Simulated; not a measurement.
C2H10GeOSi2 at 3 levels of theory: results, times and hardware

C2H10GeOSi2 (SMILES C=C[SiH2][GeH2][O][SiH3]) has 16 atoms, and is taken here as neutral and with spin multiplicity 1. A run at the CCSD(T)/def2-SVP level (160 basis functions) needed 49 s, on 4 threads of an Arm Neoverse V1. Every run below took under a minute.

Neighbour distances include: Ge–Si 2.41 Å, Ge–O 1.80 Å, Si–O 1.66 Å, Si–C 1.88 Å. Single points, computed with an electronic-structure code. Hardware for each run: 4 threads of an Arm Neoverse V1.

Method   Basis                       Energy (hartree)  Correlation energy (hartree)  Wall time  Notes
MP2      def2-TZVPP (365 functions)  −2810.85176       −1.06729                      14 s       22 frozen orbitals
CCSD(T)  def2-SVP (160 functions)    −2810.10485       −0.97890                      49 s       22 frozen orbitals

No ratio is drawn from the two times, since the runs differ in settings.

Another geometry was used too. Neighbour distances include: Ge–Si 2.35 Å, Ge–O 1.77 Å, Si–O 1.61 Å, Si–C 1.89 Å. Single point, run with an electronic-structure code. Settings: def2-SVP (160 functions); no search from other starts. r²SCAN-D4 took 2.8 s on 4 threads of an Arm Neoverse V1. Result: energy −2812.74798 hartree.

The CCSD(T)/def2-SVP run was launched with:
    dft run input.yaml --threads 4 --pin off --max-ram 7830MiB --events-out events.jsonl --progress --plain --runs-dir runs

Times are wall-clock times, each measured once on a shared host, where other jobs can slow it. The program was a development build of December 2026, and later builds may differ in speed. Unless noted, its times include a search for a lower state from other starts. The results hold for the settings shown, and need not be converged.
